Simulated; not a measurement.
# Timings for CH5AlN: PBE, CCSD(T) and more

CH5AlN has 8 atoms, and is taken here with a charge of −1 and with spin multiplicity 1. A run at the CCSD(T)/def2-TZVPPD level (207 basis functions) needed 44 s, on 2 threads of an Arm Neoverse V2. Every run below took under a minute.

Neighbour distances include: Al–N 1.83 Å, Al–C 1.84 Å, Al–H 1.63 Å, N–H 1.01 Å. Single points, run with an electronic-structure code. Settings: def2-TZVPPD (207 functions). Hardware for each run: 2 threads of an Arm Neoverse V2.
- PBE-D4: 1.9 s; energy −338.09856 hartree
- r²SCAN-D4: 4.1 s; energy −338.27439 hartree
- B3LYP-D4: 2.9 s; energy −338.39972 hartree
- PBE0-D4: 2.7 s; energy −338.12770 hartree, HOMO–LUMO gap 2.94 eV
- ωB97M-V: 9.0 s; energy −338.29099 hartree
- CCSD(T) (7 frozen orbitals): 44 s; energy −337.72790 hartree, correlation energy −0.54983 hartree

At the same numerical settings on the same kind of machine, r²SCAN-D4 took about 2.1 times as long as PBE-D4, ωB97M-V about 4.6 times and CCSD(T) about 22 times. The highest filled level lies above zero in at least one run, where the extra charge is then held only by the finite basis.

The CCSD(T) run was launched with `dft run in.yaml --threads 2 --pin off --events-out ev --progress --plain --max-ram 4352MiB`.

Each time is the wall time of a single run on a shared host, where other jobs can slow it. The times of the program are those of a development build of December 2026. Unless noted, its times include a search for a lower state from other starts. Results belong to these settings; their convergence is not shown here.
